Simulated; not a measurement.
How long does CCSD(T) take for CH6ClNSi2?

CH6ClNSi2 (SMILES C=N[SiH]([SiH3])Cl) has 11 atoms, and is taken here as neutral and with spin multiplicity 1. A run at the CCSD(T)/def2-TZVPP level (272 basis functions) took 2.7 min, on 4 threads of an Arm Neoverse V1. Every run below took under five minutes.

Neighbour distances include: Si–Cl 2.08 Å, Si–Si 2.34 Å, Si–N 1.72 Å, C–N 1.26 Å. Single points, computed with an electronic-structure code. Each run used 4 threads of an Arm Neoverse V1.

Method     Basis                       Energy (hartree)  Correlation energy (hartree)  HOMO–LUMO gap (eV)  Dipole (D)  Wall time  Notes
PBE-D4     def2-TZVPP (272 functions)  −1135.16173       –                             3.77                1.02        3.0 s      also forces
r²SCAN-D4  def2-TZVPP (272 functions)  −1135.62746       –                             4.24                1.08        5.5 s      also forces
PBE0-D4    def2-TZVPP (272 functions)  −1135.26225       –                             6.24                –           3.9 s
ωB97M-V    def2-TZVPP (272 functions)  −1135.65311       –                             10.72               1.13        14 s       also forces
ωB97X-V    def2-TZVPP (272 functions)  −1135.57597       –                             10.96               –           9.5 s
B2PLYP     def2-TZVPP (272 functions)  −1135.31230       –                             –                   –           7.0 s      17 frozen orbitals
MP2        def2-QZVPP (504 functions)  −1134.18661       −0.85409                      –                   –           26 s       17 frozen orbitals
CCSD(T)    def2-TZVPP (272 functions)  −1134.18726       −0.88986                      –                   –           2.7 min    17 frozen orbitals

On like hardware and at like settings, r²SCAN-D4/def2-TZVPP took about 1.9 times as long as PBE-D4/def2-TZVPP, and ωB97M-V/def2-TZVPP about 4.6 times. No ratio to PBE-D4/def2-TZVPP is drawn for the other higher levels, since the runs differ in settings.

The CCSD(T)/def2-TZVPP run was launched with:
    dft run in.yaml --threads 4 --pin off --events-out ev --progress --plain --max-ram 10444MiB

Times are wall-clock times, each measured once on a shared host, where other jobs can slow it. The times of the program are those of a development build of December 2026. Unless noted, its times include a search for a lower state from other starts. Results belong to these settings; their convergence is not shown here.
